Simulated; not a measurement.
# MgIn2Te4 at 4 levels of theory: results, times and hardware

The system is a crystal of composition MgIn2Te4. A run at the HSE06 level (7 atoms, 4×4×4 k mesh) took 6.9 min, on 4 threads of an Arm Neoverse V1. Every run below took under ten minutes.

Cell: 7 atoms, space group I-4, edges of 7.728 Å, angles of 131.5°, 131.5° and 71°, 36.19 Å³ per atom. Single points with forces, stress and bands on a path, computed with an electronic-structure code. Settings: no spin polarisation. Each one ran with 4 threads of an Arm Neoverse V1.
- PBE (plane waves to 420 eV with PAW; 6×6×6 mesh; also fields on a grid): 37 s; gap 1.27 eV, pressure 1.0 GPa, largest force 0.183 eV/Å
- r²SCAN (plane waves to 500 eV with PAW; 6×6×6 mesh): 38 s; gap 1.71 eV, pressure 0.0 GPa, largest force 0.001 eV/Å
- HSE06 (plane waves to 420 eV with PAW; 4×4×4 mesh; also fields on a grid): 6.9 min; gap 2.01 eV, pressure −0.2 GPa, largest force 0.057 eV/Å
- PBE0 (plane waves to 420 eV with PAW; 4×4×4 mesh): 7.0 min; gap 2.62 eV, pressure −0.3 GPa, largest force 0.074 eV/Å

No ratio to PBE is drawn for r²SCAN, HSE06 or PBE0, since the runs differ in settings.

Starting cell: 7 atoms, space group I-4, edges of 7.788 Å, angles of 131.6°, 131.6° and 70.8°, 36.94 Å³ per atom. Relaxation of cell and atoms, computed with an electronic-structure code. Further output: fields on a grid. Settings: plane waves to 500 eV with PAW; a 6×6×6 k mesh; no spin polarisation. r²SCAN took 2.3 min on 4 threads of an Arm Neoverse V1. Result: relaxed volume 36.19 Å³/atom, gap 1.71 eV.

The HSE06 run was launched with `dft run input.yaml --threads 4 --pin off --max-ram 5529MiB --backend cpu --events-out ev --progress --plain --runs-dir out`.

Times are wall-clock times, each measured once on a host shared with other jobs, which makes it rough. The times of the program are those of a development build of December 2026. Gaps are read on the k mesh, which can miss the band edges. The results hold for the settings shown, and need not be converged.
